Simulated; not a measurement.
# What PBE and CCSD(T) cost for C6N2O4Ru

C6N2O4Ru has 13 atoms, and is taken here as neutral and with spin multiplicity 1. A run at the CCSD(T)/def2-SVP level (199 basis functions) needed 5.0 s, on one NVIDIA H100 GPU and 2 threads of an AMD EPYC 7R13 (Zen 3), building on an earlier run.

Neighbour distances: Ru–C 1.96 to 2.06 Å, C–O 1.14 to 1.15 Å, C–N 1.18 Å. Single points, run with an electronic-structure code. Settings: no search from other starts; core potential. Hardware for each run: one NVIDIA H100 GPU and 2 threads of an AMD EPYC 7R13 (Zen 3).

| Method | Basis | Energy (hartree) | Correlation energy (hartree) | HOMO–LUMO gap (eV) | Dipole (D) | Wall time | Notes |
| --- | --- | --- | --- | --- | --- | --- | --- |
| PBE-D4 | def2-TZVP (412 functions) | −733.67552 | – | 3.75 | – | 3.4 s | density fitting; started from an earlier run |
| r²SCAN-D4 | def2-TZVP (412 functions) | −734.03733 | – | 4.15 | – | 3.6 s | density fitting; started from an earlier run |
| HF | def2-TZVPP (428 functions) | −730.00530 | – | – | 9.37 | 3.5 s | density fitting; also forces |
| PBE0-D4 | def2-TZVP (412 functions) | −733.57723 | – | 6.00 | 7.95 | 3.6 s | density fitting; started from an earlier run; also forces |
| MP2 | def2-TZVP (412 functions) | −732.76189 | −2.75781 | – | – | 3.3 s | 12 frozen orbitals; started from an earlier run |
| RPA@PBE | def2-TZVP (412 functions) | −733.80839 | −4.00143 | – | – | 4.3 s | 12 frozen orbitals; started from an earlier run |
| CCSD(T) | def2-SVP (199 functions) | −731.52428 | −2.31466 | – | – | 5.0 s | 12 frozen orbitals; started from an earlier run |

No ratio to PBE-D4/def2-TZVP is drawn for the higher levels, because of different settings or a start from an earlier run.

The CCSD(T)/def2-SVP run was launched with `dft run in.yaml --threads 2 --pin off --events-out ev --progress --plain --max-ram 22528MiB --backend cuda --devices 0, --max-vram 18GiB`.

Times are wall-clock times, each measured once on a host shared with other jobs, which makes it rough. Other jobs may have used the GPU too. The program was a development build of December 2026, and later builds may differ in speed. Results belong to these settings; their convergence is not shown here.
